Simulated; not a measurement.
Timings for Li3Bi: PBE and r²SCAN

The system is a crystal of composition Li3Bi. A relaxation of cell and atoms at the r²SCAN level (4 atoms, 12×12×12 k mesh) took 72 s, on 1 thread of an Arm Neoverse V1. Every run below took under five minutes.

Starting cell: 4 atoms, space group Pm-3m, edges of 4.200 Å, angles of 90°, 18.53 Å³ per atom. Relaxations of cell and atoms, run with an electronic-structure code. Settings: a 12×12×12 k mesh; no spin polarisation.

Method  Basis        Relaxed volume (Å³/atom)  Gap (eV)  Wall time  Hardware                                       Notes
PBE     PAW, 420 eV  19.86                     none      12 s       1 thread, Intel Xeon 6975P-C (Granite Rapids)
r²SCAN  PAW, 500 eV  19.81                     none      72 s       1 thread, Arm Neoverse V1                      also fields on a grid

No ratio is drawn from the two times, since the runs differ in hardware and settings.

The r²SCAN run was launched with:
    dft run input.yaml --threads 1 --pin off --max-ram 3072MiB --backend cpu --events-out ev --progress --plain --runs-dir out

Times are wall-clock times, each measured once on a host shared with other jobs, which makes it rough. The times of the program are those of a development build of December 2026. The results hold for the settings shown, and need not be converged.
